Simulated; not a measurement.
# How long does r²SCAN take for C2H5BrLiSi?

C2H5BrLiSi (SMILES [LiH]1<-[Br][Si]12CC2) has 10 atoms, and is taken here as neutral and with spin multiplicity 2. A run at the r²SCAN-D4/def2-SVP level (112 basis functions) took 13 s, on 2 threads of an Intel Xeon at 2.5 GHz (Skylake/Cascade Lake). Every run below took under a minute.

Neighbour distances include: Si–Br 2.29 Å, Li–Br 2.56 Å, Si–C 2.07 to 2.10 Å, Li–Si 2.51 Å. Single points, computed with an electronic-structure code. Settings: unrestricted. Hardware for each run: 2 threads of an Intel Xeon at 2.5 GHz (Skylake/Cascade Lake).
- r²SCAN-D4 (def2-SVP, 112 functions; no search from other starts): 13 s; energy −2949.75950 hartree
- HF (STO-3G, 47 functions): 4.5 s; energy −2915.27271 hartree

No ratio is drawn from the two times, since the runs differ in settings.

The r²SCAN-D4/def2-SVP run was launched with `dft run input.yaml --threads 2 --pin off --max-ram 4350MiB --events-out events.jsonl --progress --plain --runs-dir runs`.

Times are wall-clock times, each measured once on a host shared with other jobs, which makes it rough. The program was a development build of December 2026, and later builds may differ in speed. Unless noted, its times include a search for a lower state from other starts. The results hold for the settings shown, and need not be converged.
